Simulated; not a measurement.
C2H7ClGeSi2 at 3 levels of theory: results, times and hardware

C2H7ClGeSi2 (SMILES [SiH3][GeH2][C]#C[SiH2]Cl) has 13 atoms, and is taken here as neutral and with spin multiplicity 1. A run at the CCSD(T)/def2-SVP level (149 basis functions) needed 27 s, on 4 threads of an Arm Neoverse V1. Every run below took under a minute.

Neighbour distances include: Ge–Si 2.40 Å, Ge–C 1.92 Å, Si–Cl 2.08 Å, Si–C 1.83 Å. Single points, run with an electronic-structure code. Hardware for each run: 4 threads of an Arm Neoverse V1.

Method   Basis                       Energy (hartree)  Correlation energy (hartree)  Wall time  Notes
MP2      def2-TZVPP (334 functions)  −3193.60636       −0.99148                      14 s       26 frozen orbitals
CCSD(T)  def2-SVP (149 functions)    −3192.79601       −0.89918                      27 s       26 frozen orbitals

No ratio is drawn from the two times, since the runs differ in settings.

Another geometry was used too. Neighbour distances include: Ge–Si 2.34 Å, Ge–C 1.91 Å, Si–Cl 2.03 Å, Si–C 1.85 Å. Single point, run with an electronic-structure code. Settings: def2-SVP (149 functions); no search from other starts. r²SCAN-D4 took 2.1 s on 4 threads of an Arm Neoverse V1. Result: energy −3195.81499 hartree.

The CCSD(T)/def2-SVP run was launched with:
    dft run input.yaml --threads 4 --pin off --max-ram 7830MiB --events-out events.jsonl --progress --plain --runs-dir runs

Each time is the wall time of a single run on a host shared with other jobs, which makes it rough. The times of the program are those of a development build of December 2026. Unless noted, its times include a search for a lower state from other starts. Results belong to these settings; their convergence is not shown here.
